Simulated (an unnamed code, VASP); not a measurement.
# Cd2P3Br at 2 levels of theory: results, times and hardware

The system is a crystal of composition Cd2P3Br. A relaxation of cell and atoms at the r²SCAN+rVV10 level (6 atoms, 6×6×4 k mesh) took 3.7 min in the unnamed code, on 2 threads of an Arm Neoverse V2.

Starting cell: 6 atoms, space group P3m1, edges of 4.059, 4.059 and 9.539 Å, angles of 90°, 90° and 120°, 22.69 Å³ per atom. Relaxation of cell and atoms, computed with the unnamed code. Settings: plane waves to 500 eV with PAW; a 6×6×4 k mesh; no spin polarisation. r²SCAN+rVV10 took 3.7 min on 2 threads of an Arm Neoverse V2. Result: relaxed volume 22.74 Å³/atom, no gap.

The cell is the same as at the start above. Single point with forces and stress, run with VASP 6.6.1. Settings: plane waves to 500 eV with PAW (Br, Cd, P); a 6×6×4 k mesh; no spin polarisation; PBEsol. Result: gap 0.14 eV, pressure 0.2 GPa, largest force 0.051 eV/Å.

The r²SCAN+rVV10 run was launched with `dft run input.yaml --threads 2 --pin off --max-ram 2211MiB --backend cpu --events-out ev --progress --plain --runs-dir out`.

Each time is the wall time of a single run on a shared host, where other jobs can slow it. The unnamed code was a development build of December 2026, and later builds may differ in speed. Gaps are read on the k mesh, which can miss the band edges. The results hold for the settings shown, and need not be converged.
